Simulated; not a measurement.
# C4H8AlNO: results and run times by method

C4H8AlNO has 15 atoms, and is taken here as neutral and with spin multiplicity 1. A run at the CCSD(T)/def2-SVP level (142 basis functions) took 16 s, on 2 threads of an Intel Xeon 6975P-C (Granite Rapids). Every run below took under a minute.

Neighbour distances include: Al–O 1.96 Å, Al–C 1.95 to 2.01 Å, C–O 1.43 to 1.48 Å, C–N 1.16 Å. Single points, computed with an electronic-structure code. Hardware for each run: 2 threads of an Intel Xeon 6975P-C (Granite Rapids).
- MP2 (def2-TZVPP, 340 functions; 11 frozen orbitals): 11 s; energy −528.62339 hartree, correlation energy −1.17179 hartree
- CCSD(T) (def2-SVP, 142 functions; 11 frozen orbitals): 16 s; energy −528.08203 hartree, correlation energy −1.04218 hartree

No ratio is drawn from the two times, since the runs differ in settings.

Another geometry was used too. Neighbour distances include: Al–O 1.84 Å, Al–C 1.98 to 2.04 Å, C–O 1.41 to 1.48 Å, C–N 1.15 Å. Single point, run with an electronic-structure code. Settings: def2-SVP (142 functions); no search from other starts. r²SCAN-D4 took 1.8 s on 2 threads of an Intel Xeon 6975P-C (Granite Rapids). Result: energy −529.12138 hartree, HOMO–LUMO gap 5.57 eV.

The CCSD(T)/def2-SVP run was launched with `dft run input.yaml --threads 2 --pin off --max-ram 5220MiB --events-out events.jsonl --progress --plain --runs-dir runs`.

Each time is the wall time of a single run on a host shared with other jobs, which makes it rough. The times of the program are those of a development build of December 2026. Unless noted, its times include a search for a lower state from other starts. Results belong to these settings; their convergence is not shown here.
